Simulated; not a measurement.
# InSi2H7SO2 at 8 levels of theory: results, times and hardware

InSi2H7SO2 (SMILES [SiH3][O][In]([SH])[O][SiH3]) has 13 atoms, and is taken here as neutral and with spin multiplicity 1. A run at the CCSD(T)/def2-TZVPP level (336 basis functions) finished in 19 s, on one NVIDIA H100 GPU and 2 threads of an AMD EPYC 7R13 (Zen 3). Every run below took under a minute.

Neighbour distances include: In–S 2.34 Å, In–O 1.96 to 1.97 Å, Si–O 1.63 Å, S–H 1.35 Å. Single points, run with an electronic-structure code. Settings: core potential. Hardware for each run: one NVIDIA H100 GPU and 2 threads of an AMD EPYC 7R13 (Zen 3).

| Method | Basis | Energy (hartree) | Correlation energy (hartree) | HOMO–LUMO gap (eV) | Dipole (D) | Wall time | Notes |
| --- | --- | --- | --- | --- | --- | --- | --- |
| PBE-D4 | def2-TZVPP (336 functions) | −1321.57814 | – | 3.79 | 1.65 | 8.5 s | also forces |
| r²SCAN-D4 | def2-TZVPP (336 functions) | −1322.13447 | – | 4.32 | 1.63 | 11 s | also forces |
| PBE0-D4 | def2-TZVPP (336 functions) | −1321.67026 | – | 5.96 | – | 9.5 s |  |
| ωB97M-V | def2-TZVPP (336 functions) | −1322.04449 | – | 10.03 | 1.59 | 14 s | also forces |
| ωB97X-V | def2-TZVPP (336 functions) | −1321.99357 | – | 10.37 | – | 14 s |  |
| B2PLYP | def2-TZVPP (336 functions) | −1321.53793 | – | – | – | 9.0 s | 21 frozen orbitals |
| MP2 | def2-QZVPP (616 functions) | −1320.15967 | −1.44464 | – | – | 9.0 s | 21 frozen orbitals |
| CCSD(T) | def2-TZVPP (336 functions) | −1319.95037 | −1.27516 | – | – | 19 s | 21 frozen orbitals |

No ratio to PBE-D4/def2-TZVPP is drawn for the higher levels, because of different settings or a GPU on a shared host.

The CCSD(T)/def2-TZVPP run was launched with `dft run in.yaml --threads 2 --pin off --events-out ev --progress --plain --max-ram 32768MiB --backend cuda --devices 0, --max-vram 18GiB`.

Each time is the wall time of a single run on a shared host, where other jobs can slow it. Other jobs may have used the GPU too. The program was a development build of December 2026, and later builds may differ in speed. Unless noted, its times include a search for a lower state from other starts. The results hold for the settings shown, and need not be converged.
